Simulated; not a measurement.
The cost of calculations on CH5BOS2

CH5BOS2 (SMILES COB(S)S) has 10 atoms, and is taken here as neutral and with spin multiplicity 1. A run at the CCSD(T)/def2-TZVPP level (247 basis functions) took 67 s, on 4 threads of an Intel Xeon Platinum 8488C (Sapphire Rapids).

Neighbour distances include: B–S 1.81 to 1.82 Å, C–O 1.42 Å, B–O 1.35 Å, S–H 1.34 Å. Single points, computed with an electronic-structure code. Each one ran with 4 threads of an Intel Xeon Platinum 8488C (Sapphire Rapids).

Method      Basis                       Energy (hartree)  Correlation energy (hartree)  HOMO–LUMO gap (eV)  Dipole (D)  Wall time  Notes
LDA         def2-TZVPP (247 functions)  −933.81382        –                             5.28                –           0.90 s
BLYP-D4     def2-TZVPP (247 functions)  −937.71821        –                             5.27                –           1.2 s
B97M-V      def2-TZVPP (247 functions)  −937.54382        –                             5.92                –           4.5 s
r²SCAN-D4   def2-TZVPP (247 functions)  −937.62512        –                             5.99                1.36        2.8 s      also forces
HSE06-D4    def2-TZVPP (247 functions)  −937.29657        –                             6.72                –           2.2 s
PBE0-D4     def2-TZVPP (247 functions)  −937.31943        –                             7.50                –           1.9 s
r²SCAN0-D4  def2-TZVPP (247 functions)  −937.60064        –                             7.92                –           3.0 s
B2PLYP      def2-TZVPP (247 functions)  −937.38840        –                             –                   –           3.4 s      13 frozen orbitals
MP2         def2-QZVPP (461 functions)  −936.53166        −0.93064                      –                   –           14 s       13 frozen orbitals
RPA@PBE     def2-TZVPP (247 functions)  −936.94018        −1.42886                      –                   –           3.1 s      13 frozen orbitals
CCSD(T)     def2-TZVPP (247 functions)  −936.52565        −0.95344                      –                   –           67 s       13 frozen orbitals

On like hardware and at like settings, B2PLYP/def2-TZVPP took about 2.7 times as long as BLYP-D4/def2-TZVPP, RPA@PBE/def2-TZVPP about 2.4 times and CCSD(T)/def2-TZVPP about 53 times. No ratio to BLYP-D4/def2-TZVPP is drawn for r²SCAN-D4/def2-TZVPP or MP2/def2-QZVPP, since the runs differ in settings.

Neighbour distances at the start include: B–S 1.82 to 1.83 Å, C–O 1.41 Å, B–O 1.33 Å, S–H 1.32 Å. Geometry optimisation, computed with an electronic-structure code. Settings: def2-TZVP (197 functions). PBE0-D4 took 47 s on one NVIDIA H100 GPU and 2 threads of an AMD EPYC 7R13 (Zen 3). Result: energy −937.31725 hartree, dipole 1.34 D.

The CCSD(T)/def2-TZVPP run was launched with:
    dft run in.yaml --threads 4 --pin off --events-out ev --progress --plain --max-ram 10444MiB

Times are wall-clock times, each measured once on a shared host, where other jobs can slow it. Other jobs may have used the GPU too. The program was a development build of December 2026, and later builds may differ in speed. Unless noted, its times include a search for a lower state from other starts. The results hold for the settings shown, and need not be converged.
